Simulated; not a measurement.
# VFe4: results and run times by method

The system is a crystal of composition VFe4. A run at the r²SCAN level (5 atoms, 14×14×14 k mesh) took 17 min, on 2 threads of an Arm Neoverse N1.

Cell: 5 atoms, space group Fmmm, edges of 2.494, 2.494 and 10.160 Å, angles of 94.8°, 94.8° and 108.6°, 11.86 Å³ per atom. Single point with forces, stress, Bader charges, populations and fields on a grid, computed with an electronic-structure code. Settings: plane waves to 500 eV with PAW; a 14×14×14 k mesh; spin-polarised. r²SCAN took 17 min on 2 threads of an Arm Neoverse N1. Result: no gap, pressure 0.5 GPa, largest force 0.054 eV/Å, net moment 8.89 μB.

Another cell: 5 atoms, space group Fmmm, edges of 10.258, 10.160 and 2.494 Å, angles of 85.2°, 80.8° and 14°, 11.86 Å³ per atom. Single point with forces, stress, populations and fields on a grid, computed with an electronic-structure code. Settings: plane waves to 420 eV with PAW; a 16×16×16 k mesh; spin-polarised. PBE took 6.2 min on 1 thread of an AMD EPYC 7B13 (Zen 3). Result: no gap, pressure −2.5 GPa, largest force 0.173 eV/Å, net moment 8.05 μB.

The r²SCAN run was launched with `dft run input.yaml --threads 2 --pin off --max-ram 4096MiB --backend cpu --events-out ev --progress --plain --runs-dir out`.

Each time is the wall time of a single run on a host shared with other jobs, which makes it rough. The program was a development build of December 2026, and later builds may differ in speed. With spin, its times can include a search for a lower state. The results hold for the settings shown, and need not be converged.
